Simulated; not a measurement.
WMoGe4: results and run times by method

The system is a crystal of composition WMoGe4. A run at the r²SCAN level (6 atoms, 10×10×8 k mesh) needed 73 s, on 4 threads of an Arm Neoverse V2. Every run below took under five minutes.

Cell: 6 atoms, space group Cmmm, edges of 4.769, 4.769 and 4.723 Å, angles of 90°, 90° and 120.6°, 15.41 Å³ per atom. Single points with forces and stress, computed with an electronic-structure code. Settings: no spin polarisation. Hardware for each run: 4 threads of an Arm Neoverse V2.

Method  Basis        k mesh   Gap (eV)  Pressure (GPa)  Largest force (eV/Å)  Wall time  Notes
PBE     PAW, 420 eV  4×4×4    none      −0.1            0.018                 1.5 s
r²SCAN  PAW, 500 eV  10×10×8  none      −4.2            0.125                 73 s       also bands on a path, DOS, Bader charges, populations and fields on a grid

No cost ratio is given, since the runs differ in settings.

The r²SCAN run was launched with:
    dft run input.yaml --threads 4 --pin off --max-ram 8192MiB --backend cpu --events-out ev --progress --plain --runs-dir out

Times are wall-clock times, each measured once on a host shared with other jobs, which makes it rough. The times of the program are those of a development build of December 2026. Results belong to these settings; their convergence is not shown here.
